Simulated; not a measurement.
# How long does r²SCAN take for C3H9AlF3N?

C3H9AlF3N has 17 atoms, and is taken here as neutral and with spin multiplicity 1. A run at the r²SCAN-D4/def2-SVP level (161 basis functions) took 2.7 s, on 4 threads of an Arm Neoverse V1. Every run below took under ten seconds.

Neighbour distances include: Al–F 2.10 Å, Al–N 2.05 Å, Al–C 2.05 Å, C–F 1.34 to 1.36 Å. Single points, run with an electronic-structure code. Hardware for each run: 4 threads of an Arm Neoverse V1.
- r²SCAN-D4 (def2-SVP, 161 functions; no search from other starts): 2.7 s; energy −715.79167 hartree
- HF (STO-3G, 53 functions): 0.24 s; energy −704.38182 hartree

No cost ratio is given, since the runs differ in settings.

The r²SCAN-D4/def2-SVP run was launched with `dft run input.yaml --threads 4 --pin off --max-ram 7830MiB --events-out events.jsonl --progress --plain --runs-dir runs`.

Times are wall-clock times, each measured once on a shared host, where other jobs can slow it. The times of the program are those of a development build of December 2026. Unless noted, its times include a search for a lower state from other starts. Results belong to these settings; their convergence is not shown here.
